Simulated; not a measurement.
# C4H6OSSi: results and run times by method

C4H6OSSi (SMILES [SiH3]c1cc(S)co1) has 13 atoms, and is taken here as neutral and with spin multiplicity 1. A run at the CCSD(T)/def2-SVP level (136 basis functions) took 15 s, on 2 threads of an Intel Xeon 6975P-C (Granite Rapids). Every run below took under a minute.

Neighbour distances include: C–S 1.77 Å, Si–C 1.87 Å, C–O 1.35 to 1.38 Å, C–C 1.37 to 1.44 Å. Single points, run with an electronic-structure code. Hardware for each run: 2 threads of an Intel Xeon 6975P-C (Granite Rapids).

| Method | Basis | Energy (hartree) | Correlation energy (hartree) | Wall time | Notes |
| --- | --- | --- | --- | --- | --- |
| MP2 | def2-TZVPP (323 functions) | −917.52585 | −1.16175 | 12 s | 15 frozen orbitals |
| CCSD(T) | def2-SVP (136 functions) | −916.88898 | −1.02697 | 15 s | 15 frozen orbitals |

No ratio is drawn from the two times, since the runs differ in settings.

Another geometry was used too. Neighbour distances include: C–S 1.76 Å, Si–C 1.87 Å, C–O 1.34 to 1.35 Å, C–C 1.37 to 1.42 Å. Single point, run with an electronic-structure code. Settings: def2-SVP (136 functions); no search from other starts. r²SCAN-D4 took 1.6 s on 2 threads of an Intel Xeon 6975P-C (Granite Rapids). Result: energy −918.34122 hartree, HOMO–LUMO gap 4.31 eV.

The CCSD(T)/def2-SVP run was launched with `dft run input.yaml --threads 2 --pin off --max-ram 5220MiB --events-out events.jsonl --progress --plain --runs-dir runs`.

Times are wall-clock times, each measured once on a host shared with other jobs, which makes it rough. The times of the program are those of a development build of December 2026. Unless noted, its times include a search for a lower state from other starts. Results belong to these settings; their convergence is not shown here.
